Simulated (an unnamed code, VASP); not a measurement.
# The cost of calculations on HgC4F6

The system is a periodic cell of composition HgC4F6. A relaxation of cell and atoms at the r²SCAN level (11 atoms, 4×4×3 k mesh) finished in 3.3 min in the unnamed code, on 2 threads of an Arm Neoverse V2, building on an earlier run.

Starting cell: 11 atoms, space group P-1, edges of 4.965, 5.743 and 6.405 Å, angles of 104.6°, 109.3° and 107.2°, 13.80 Å³ per atom. Relaxation of cell and atoms, computed with the unnamed code. Further output: DOS, populations and fields on a grid. Settings: plane waves to 500 eV with PAW; a 4×4×3 k mesh; no spin polarisation; started from an earlier run. r²SCAN took 3.3 min on 2 threads of an Arm Neoverse V2. Result: relaxed volume 14.66 Å³/atom, gap 4.05 eV.

Another cell: 11 atoms, space group P-1, edges of 5.378, 6.226 and 6.958 Å, angles of 102.4°, 109.4° and 108.4°, 17.71 Å³ per atom. Single point with forces and stress, computed with VASP 6.6.1. Settings: plane waves to 520 eV with PAW (C, F, Hg); a 4×4×4 k mesh; no spin polarisation; PBE. Result: gap 3.57 eV, pressure 1.0 GPa, largest force 0.461 eV/Å.

The r²SCAN run was launched with `dft run input.yaml --threads 2 --pin off --max-ram 2560MiB --backend cpu --events-out ev --progress --plain --runs-dir out`.

Each time is the wall time of a single run on a host shared with other jobs, which makes it rough. The times of the unnamed code are those of a development build of December 2026. Gaps are read on the k mesh, which can miss the band edges. Results belong to these settings; their convergence is not shown here.
